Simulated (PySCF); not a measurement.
# What ωB97X-D and PBE0 cost for C7H5F5O

C7H5F5O (SMILES FC(F)(F)C(F)(F)C1C=COC=C1) has 18 atoms, and is taken here as neutral and with spin multiplicity 1. An NMR calculation at the PBE0/pcSseg-1 level (246 basis functions) finished in 2.2 min in PySCF, on 1 thread of an Intel Xeon at 2.5 GHz. Every run below took under five minutes.

Neighbour distances: C–F 1.33 to 1.35 Å, C–O 1.36 Å, C–C 1.33 to 1.54 Å, C–H 1.09 to 1.11 Å. NMR calculations, run with PySCF 2.14.0 (with in-house routines). Settings: density fitting.

| Method | Basis | Mean C shielding (ppm) | Mean H shielding (ppm) | HOMO–LUMO gap (eV) | Wall time | Hardware | Notes |
| --- | --- | --- | --- | --- | --- | --- | --- |
| PBE0 | pcSseg-1 (246 functions) | 72.1 | 25.90 | 6.21 | 2.2 min | 1 thread, Intel Xeon at 2.5 GHz | continuum solvent, cyclohexane |
| ωB97X-D | pcSseg-2 (538 functions) | 67.6 | 26.01 | 9.80 | 3.6 min | 2 threads, Intel Xeon Platinum 8488C (Sapphire Rapids) |  |

No ratio is drawn from the two times, since the runs differ in hardware and settings.

Each time is the wall time of a single run on a shared host, where other jobs can slow it. Results belong to these settings; their convergence is not shown here.
